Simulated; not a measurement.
# Timings for GeHS: PBE, CCSDT(Q) and more

GeHS has 3 atoms, and is taken here with a charge of +1 and with spin multiplicity 1. A run at the CCSDT(Q)/cc-pVTZ level (91 basis functions) finished in 10 s, on one NVIDIA H100 GPU and 2 threads of an AMD EPYC 7R13 (Zen 3). Every run below took under a minute.

Neighbour distances: Ge–S 2.05 Å, Ge–H 1.58 Å. Single points, computed with an electronic-structure code. Settings: cc-pVTZ (91 functions).

| Method | Energy (hartree) | Correlation energy (hartree) | Wall time | Hardware | Notes |
| --- | --- | --- | --- | --- | --- |
| PBE | −2475.01952 | – | 8.0 s | 1 thread, AMD EPYC 7R13 (Zen 3) | unrestricted |
| r²SCAN | −2475.45875 | – | 17 s | 1 thread, AMD EPYC 7R13 (Zen 3) | unrestricted |
| HF | −2473.22496 | – | 7.0 s | 1 thread, AMD EPYC 7R13 (Zen 3) | unrestricted |
| B3LYP | −2475.56197 | – | 7.0 s | 1 thread, AMD EPYC 7R13 (Zen 3) | unrestricted |
| PBE0 | −2475.09358 | – | 8.5 s | 1 thread, AMD EPYC 7R13 (Zen 3) | unrestricted |
| ωB97M-V | −2475.35622 | – | 30 s | 1 thread, AMD EPYC 7R13 (Zen 3) | unrestricted |
| B2PLYP | −2474.95729 | – | 20 s | 1 thread, AMD EPYC 7R13 (Zen 3) | 19 frozen orbitals; unrestricted |
| RPA@PBE | −2473.62299 | −0.47363 | 12 s | 1 thread, AMD EPYC 7R13 (Zen 3) | 19 frozen orbitals; unrestricted |
| CCSD(T) | −2473.49520 | −0.27023 | 33 s | 1 thread, AMD EPYC 7R13 (Zen 3) | 19 frozen orbitals; unrestricted |
| CCSDT(Q) | −2473.50408 | −0.31517 | 10 s | 1 × NVIDIA H100 + 2 threads, AMD EPYC 7R13 (Zen 3) | 19 frozen orbitals |

No ratio to PBE is drawn for the higher levels, because of different hardware or settings or searches for a lower state. ⟨S²⟩ of the unrestricted determinant reaches 0.88, against 0.00 for a pure spin state. The T1 diagnostic reaches 0.086, so coupled cluster is less dependable here than usual.

The CCSDT(Q) run was launched with `dft run in.yaml --threads 2 --pin off --events-out ev --progress --plain --max-ram 24576MiB --backend cuda --devices 0, --max-vram 18GiB`.

Each time is the wall time of a single run on a host shared with other jobs, which makes it rough. Other jobs may have used the GPU too. The times of the program are those of a development build of December 2026. Unless noted, its times include a search for a lower state from other starts. Results belong to these settings; their convergence is not shown here.
